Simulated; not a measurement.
# Si3NH8Cl: results and run times by method

Si3NH8Cl (SMILES N[SiH2][SiH2][SiH2]Cl) has 13 atoms, and is taken here as neutral and with spin multiplicity 1. A run at the CCSD(T)/def2-SVP level (126 basis functions) finished in 7.8 s, on 2 threads of an Intel Xeon 6975P-C (Granite Rapids). Every run below took under ten seconds.

Neighbour distances include: Si–Cl 2.09 Å, Si–Si 2.34 to 2.37 Å, Si–N 1.74 Å, Si–H 1.49 to 1.50 Å. Single points, run with an electronic-structure code. Hardware for each run: 2 threads of an Intel Xeon 6975P-C (Granite Rapids).

| Method | Basis | Energy (hartree) | Correlation energy (hartree) | Wall time | Notes |
| --- | --- | --- | --- | --- | --- |
| MP2 | def2-TZVPP (311 functions) | −1386.32737 | −0.77751 | 7.8 s | 21 frozen orbitals |
| CCSD(T) | def2-SVP (126 functions) | −1385.70661 | −0.69664 | 7.8 s | 21 frozen orbitals |

No ratio is drawn from the two times, since the runs differ in settings.

Another geometry was used too. Neighbour distances include: Si–Cl 2.04 Å, Si–Si 2.31 to 2.33 Å, Si–N 1.73 Å, Si–H 1.46 to 1.48 Å. Single point, computed with an electronic-structure code. Settings: def2-SVP (126 functions); no search from other starts. r²SCAN-D4 took 2.3 s on 2 threads of an Intel Xeon 6975P-C (Granite Rapids). Result: energy −1387.69906 hartree, HOMO–LUMO gap 4.95 eV.

The CCSD(T)/def2-SVP run was launched with `dft run input.yaml --threads 2 --pin off --max-ram 5220MiB --events-out events.jsonl --progress --plain --runs-dir runs`.

Times are wall-clock times, each measured once on a shared host, where other jobs can slow it. The times of the program are those of a development build of December 2026. Unless noted, its times include a search for a lower state from other starts. Results belong to these settings; their convergence is not shown here.
